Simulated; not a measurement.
# CH6GeSeSi at 11 levels of theory: results, times and hardware

CH6GeSeSi (SMILES [SiH3][CH]1[GeH2][Se]1) has 10 atoms, and is taken here as neutral and with spin multiplicity 1. A run at the CCSD(T)/def2-TZVPP level (253 basis functions) needed 5.2 min, on 4 threads of an Arm Neoverse V1.

Neighbour distances include: Ge–Se 2.32 Å, C–Se 2.02 Å, Ge–C 1.93 Å, Si–C 1.86 Å. Single points, run with an electronic-structure code. Each one ran with 4 threads of an Arm Neoverse V1.

| Method | Basis | Energy (hartree) | Correlation energy (hartree) | HOMO–LUMO gap (eV) | Dipole (D) | Wall time | Notes |
| --- | --- | --- | --- | --- | --- | --- | --- |
| BLYP-D4 | def2-TZVPP (253 functions) | −4809.85583 | – | 3.67 | – | 3.0 s |  |
| revPBE-D4 | def2-TZVPP (253 functions) | −4809.37297 | – | 3.78 | – | 2.8 s |  |
| B97M-V | def2-TZVPP (253 functions) | −4808.88295 | – | 4.30 | – | 13 s |  |
| r²SCAN-D4 | def2-TZVPP (253 functions) | −4809.71045 | – | 4.15 | 1.97 | 8.0 s | also forces |
| HSE06-D4 | def2-TZVPP (253 functions) | −4809.06318 | – | 4.92 | – | 6.0 s |  |
| PBE0-D4 | def2-TZVPP (253 functions) | −4809.06939 | – | 5.68 | – | 5.5 s |  |
| ωB97X-V | def2-TZVPP (253 functions) | −4809.31163 | – | 9.94 | – | 13 s |  |
| B2PLYP | def2-TZVPP (253 functions) | −4808.86992 | – | – | – | 8.5 s | 24 frozen orbitals |
| MP2 | def2-QZVPP (485 functions) | −4807.03199 | −1.41412 | – | – | 38 s | 24 frozen orbitals |
| RPA@PBE | def2-TZVPP (253 functions) | −4806.79015 | −1.34569 | – | – | 7.0 s | 24 frozen orbitals |
| CCSD(T) | def2-TZVPP (253 functions) | −4806.41368 | −0.89571 | – | – | 5.2 min | 24 frozen orbitals |

On like hardware and at like settings, B2PLYP/def2-TZVPP took about 2.8 times as long as BLYP-D4/def2-TZVPP, RPA@PBE/def2-TZVPP about 2.3 times and CCSD(T)/def2-TZVPP about 100 times. No ratio to BLYP-D4/def2-TZVPP is drawn for r²SCAN-D4/def2-TZVPP or MP2/def2-QZVPP, since the runs differ in settings.

The CCSD(T)/def2-TZVPP run was launched with `dft run in.yaml --threads 4 --pin off --events-out ev --progress --plain --max-ram 10444MiB`.

Each time is the wall time of a single run on a shared host, where other jobs can slow it. The times of the program are those of a development build of December 2026. Unless noted, its times include a search for a lower state from other starts. Results belong to these settings; their convergence is not shown here.
